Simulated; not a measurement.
# The cost of calculations on Cd6Zn6Te7Se5

The system is an interface cell of composition Cd6Zn6Te7Se5. A run at the r²SCAN level (24 atoms, 6×6×1 k mesh) took 2.0 min, on 4 threads of an Arm Neoverse V1. Every run below took under five minutes.

Cell: 24 atoms, edges of 4.306, 4.306 and 36.799 Å, angles of 90°. Single points, computed with an electronic-structure code. Settings: a 6×6×1 k mesh; no spin polarisation. Hardware for each run: 4 threads of an Arm Neoverse V1.
- PBE (plane waves to 420 eV with PAW): 55 s; gap 0.55 eV
- r²SCAN (plane waves to 500 eV with PAW; also fields on a grid): 2.0 min; gap 0.94 eV

No cost ratio is given, since the runs differ in settings.

The r²SCAN run was launched with `dft run input.yaml --threads 4 --pin off --max-ram 11264MiB --backend cpu --events-out ev --progress --plain --runs-dir out`.

Times are wall-clock times, each measured once on a shared host, where other jobs can slow it. The program was a development build of December 2026, and later builds may differ in speed. Gaps lie between the cell's highest filled and lowest empty level on the k mesh. The results hold for the settings shown, and need not be converged.
